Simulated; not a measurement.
# AlBH2OCl at 4 levels of theory: results, times and hardware

AlBH2OCl (SMILES [B][O][AlH2-][Cl]) has 6 atoms, and is taken here with a charge of −1 and with spin multiplicity 1. A run at the CCSD(T)/def2-SVPD level (110 basis functions) finished in 2.8 s, on 2 threads of an Arm Neoverse V2. Every run below took under ten seconds.

Neighbour distances: Al–Cl 2.22 Å, Al–O 1.83 Å, B–O 1.25 Å, Al–H 1.61 Å. Single points, run with an electronic-structure code. Each run used 2 threads of an Arm Neoverse V2.
- PBE0 (def2-TZVPD, 184 functions; also forces): 3.6 s; energy −803.76716 hartree, HOMO–LUMO gap 5.99 eV
- MP2 (def2-TZVPPD, 210 functions; 12 frozen orbitals): 3.3 s; energy −802.97998 hartree, correlation energy −0.59837 hartree
- CCSD(T) (def2-SVPD, 110 functions; 12 frozen orbitals): 2.8 s; energy −802.57184 hartree, correlation energy −0.54000 hartree

No ratio to PBE0/def2-TZVPD is drawn for MP2/def2-TZVPPD or CCSD(T)/def2-SVPD, since the runs differ in settings.

Another geometry was used too. Neighbour distances: Al–Cl 2.12 Å, Al–O 1.73 Å, B–O 1.24 Å, Al–H 1.60 Å. Single point, computed with an electronic-structure code. Settings: def2-SVPD (110 functions); no search from other starts. r²SCAN-D4 took 1.6 s on 2 threads of an Arm Neoverse V2. Result: energy −803.69045 hartree.

The CCSD(T)/def2-SVPD run was launched with `dft run input.yaml --threads 2 --pin off --max-ram 4350MiB --events-out events.jsonl --progress --plain --runs-dir runs`.

Times are wall-clock times, each measured once on a shared host, where other jobs can slow it. The times of the program are those of a development build of December 2026. Unless noted, its times include a search for a lower state from other starts. Results belong to these settings; their convergence is not shown here.
